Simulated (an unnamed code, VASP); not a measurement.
How long does HSE06 take for SnSiH2?

The system is a slab of composition SnSiH2. A run at the HSE06 level (4 atoms, 6×6×1 k mesh) took 79 s in the unnamed code, on 4 threads of an Arm Neoverse V1.

Cell: 4 atoms, edges of 4.273, 4.273 and 31.606 Å, angles of 90°, 90° and 120°. Single points with forces and stress, run with the unnamed code. Settings: no spin polarisation. Each one ran with 4 threads of an Arm Neoverse V1.

Method  Basis        k mesh   Gap (eV)  Largest force (eV/Å)  Wall time  Notes
PBE     PAW, 420 eV  6×6×1    1.38      0.169                 2.1 s
r²SCAN  PAW, 500 eV  12×12×1  1.67      0.002                 19 s       also bands on a path
HSE06   PAW, 420 eV  6×6×1    2.05      0.017                 79 s
PBE0    PAW, 420 eV  6×6×1    2.68      0.021                 1.9 min    also bands on a path

On like hardware and at like settings, HSE06 took about 37 times as long as PBE. No ratio to PBE is drawn for r²SCAN or PBE0, since the runs differ in settings. From PBE to HSE06 the gap goes from 1.38 to 2.05 eV.

The cell is the same as above. Single points with forces and stress, computed with VASP 6.6.1. Settings: no spin polarisation.

Method  Basis                      k mesh   Gap (eV)  Largest force (eV/Å)
PBE     PAW (H, Si, Sn_d), 400 eV  6×6×1    1.38      0.164
r²SCAN  PAW (H, Si, Sn_d), 440 eV  12×12×1  1.67      0.016
HSE06   PAW (H, Si, Sn_d), 400 eV  6×6×1    2.05      0.032

The gap is 0.67 eV wider with HSE06 than with PBE.

The starting cell is the same as above. Relaxation of the atoms and part of the cell, computed with the unnamed code. Settings: plane waves to 420 eV with PAW; a 6×6×1 k mesh; no spin polarisation. HSE06 took 4.2 min on 4 threads of an Arm Neoverse V1. Result: gap 2.05 eV.

Another structure of this composition, at the start: 4 atoms, edges of 4.309, 4.309 and 31.606 Å, angles of 90°, 90° and 120°. Relaxations of the atoms and part of the cell, computed with the unnamed code. Settings: a 6×6×1 k mesh; no spin polarisation. Each one ran with 4 threads of an Arm Neoverse V1.

Method  Basis        Gap (eV)  Wall time  Notes
LDA     PAW, 420 eV  1.40      11 s       also fields on a grid
r²SCAN  PAW, 500 eV  1.67      33 s

No cost ratio is given, since the runs differ in settings.

The HSE06 (unnamed code, single point) run was launched with:
    dft run input.yaml --threads 4 --pin off --max-ram 4608MiB --backend cpu --events-out ev --progress --plain --runs-dir out

Each time is the wall time of a single run on a shared host, where other jobs can slow it. The unnamed code was a development build of December 2026, and later builds may differ in speed. Gaps lie between the cell's highest filled and lowest empty level on the k mesh. Results belong to these settings; their convergence is not shown here.
